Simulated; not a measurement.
# The cost of calculations on CH6GeO

CH6GeO has 9 atoms, and is taken here with a charge of −1 and with spin multiplicity 2. A run at the PBE0-D4/def2-TZVPD level (185 basis functions) finished in 13 s, on 4 threads of an Arm Neoverse V1, building on an earlier run. Every run below took under a minute.

Neighbour distances: Ge–O 1.80 Å, C–O 1.42 Å, Ge–H 1.54 to 1.55 Å, C–H 1.10 to 1.11 Å. Single points, run with an electronic-structure code. Settings: def2-TZVPD (185 functions); unrestricted; no search from other starts; started from an earlier run. Each run used 4 threads of an Arm Neoverse V1.
- PBE-D4: 8.5 s; energy −2193.48986 hartree
- r²SCAN-D4: 19 s; energy −2193.86656 hartree
- PBE0-D4: 13 s; energy −2193.54689 hartree

No ratio to PBE-D4 is drawn for r²SCAN-D4 or PBE0-D4, because of a start from an earlier run. The highest filled level lies above zero in at least one run, where the extra charge is then held only by the finite basis.

The PBE0-D4 run was launched with `dft run in.yaml --threads 4 --pin off --events-out ev --progress --plain --max-ram 3916MiB`.

Times are wall-clock times, each measured once on a host shared with other jobs, which makes it rough. The times of the program are those of a development build of December 2026. Results belong to these settings; their convergence is not shown here.
